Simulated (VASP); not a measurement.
# Ba3Zn2P4: results and run times by method

The system is a crystal of composition Ba3Zn2P4. A run at the r²SCAN level (9 atoms, 4×4×3 k mesh) finished in 11 min in VASP, with 1 MPI rank on an AMD EPYC 7R13 (Zen 3).

Cell: 9 atoms, space group C2/m, edges of 4.403, 8.570 and 7.041 Å, angles of 67.2°, 90° and 104.9°, 26.14 Å³ per atom. Single point with forces and stress, computed with VASP 6.6.1. Settings: plane waves to 500 eV with PAW (Ba_sv, P, Zn); a 4×4×3 k mesh; no spin polarisation. PBE took 4.1 min with 1 MPI rank on an AMD EPYC 7R13 (Zen 3). Result: gap 0.07 eV, pressure 0.6 GPa, largest force 0.046 eV/Å.

A busy host probably lengthened the run of PBE.

Another cell: 9 atoms, space group C2/m, edges of 4.261, 8.347 and 6.813 Å, angles of 67.3°, 90° and 104.8°, 23.86 Å³ per atom. Single point with forces, stress and fields on a grid, computed with VASP 6.6.1. Settings: plane waves to 550 eV with PAW (Ba_sv, P, Zn); a 4×4×3 k mesh; no spin polarisation. r²SCAN took 11 min with 1 MPI rank on an AMD EPYC 7R13 (Zen 3). Result: gap 0.16 eV, pressure 5.8 GPa, largest force 0.080 eV/Å.

The time of r²SCAN includes a first step with PBE, which took 2.7 min.

Each step of the r²SCAN run was launched with `mpirun -np 1 vasp_std > vasp.out`.

Each time is the wall time of a single run on a host shared with other jobs, which makes it rough. Gaps are read on the k mesh, which can miss the band edges. Results belong to these settings; their convergence is not shown here.
